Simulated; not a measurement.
# BGeN: results and run times by method

BGeN has 3 atoms, and is taken here with a charge of +1 and with spin multiplicity 2. A run at the RPA@PBE/cc-pVTZ level (103 basis functions) took 8.0 s, on one NVIDIA H100 GPU and 2 threads of an AMD EPYC 7R13 (Zen 3). Every run below took under a minute.

Neighbour distances: Ge–N 1.68 Å, B–Ge 1.91 Å. Single points, run with an electronic-structure code. Settings: cc-pVTZ (103 functions); unrestricted.

| Method | Energy (hartree) | Correlation energy (hartree) | Wall time | Hardware | Notes |
| --- | --- | --- | --- | --- | --- |
| PBE | −2155.67106 | – | 15 s | 1 × NVIDIA H100 + 2 threads, AMD EPYC 7R13 (Zen 3) |  |
| r²SCAN | −2156.02803 | – | 12 s | 1 × NVIDIA H100 + 2 threads, AMD EPYC 7R13 (Zen 3) | also forces |
| HF | −2154.05303 | – | 23 s | 1 thread, AMD EPYC 7R13 (Zen 3) |  |
| B3LYP | −2156.11584 | – | 8.0 s | 1 × NVIDIA H100 + 2 threads, AMD EPYC 7R13 (Zen 3) |  |
| r²SCANh | −2156.01081 | – | 9.5 s | 1 × NVIDIA H100 + 2 threads, AMD EPYC 7R13 (Zen 3) |  |
| ωB97M-V | −2155.91763 | – | 12 s | 1 × NVIDIA H100 + 2 threads, AMD EPYC 7R13 (Zen 3) | also forces |
| B2PLYP | −2155.58575 | – | 10 s | 1 × NVIDIA H100 + 2 threads, AMD EPYC 7R13 (Zen 3) | 16 frozen orbitals |
| RPA@PBE | −2154.53163 | −0.60859 | 8.0 s | 1 × NVIDIA H100 + 2 threads, AMD EPYC 7R13 (Zen 3) | 16 frozen orbitals |

No ratio to PBE is drawn for the higher levels, because of different settings or searches for a lower state. ⟨S²⟩ of the unrestricted determinant reaches 2.52, against 0.75 for a pure spin state.

The RPA@PBE run was launched with `dft run in.yaml --threads 2 --pin off --events-out ev --progress --plain --max-ram 24576MiB --backend cuda --devices 0, --max-vram 18GiB`.

Each time is the wall time of a single run on a host shared with other jobs, which makes it rough. Other jobs may have used the GPU too. The program was a development build of December 2026, and later builds may differ in speed. Unless noted, its times include a search for a lower state from other starts. Results belong to these settings; their convergence is not shown here.
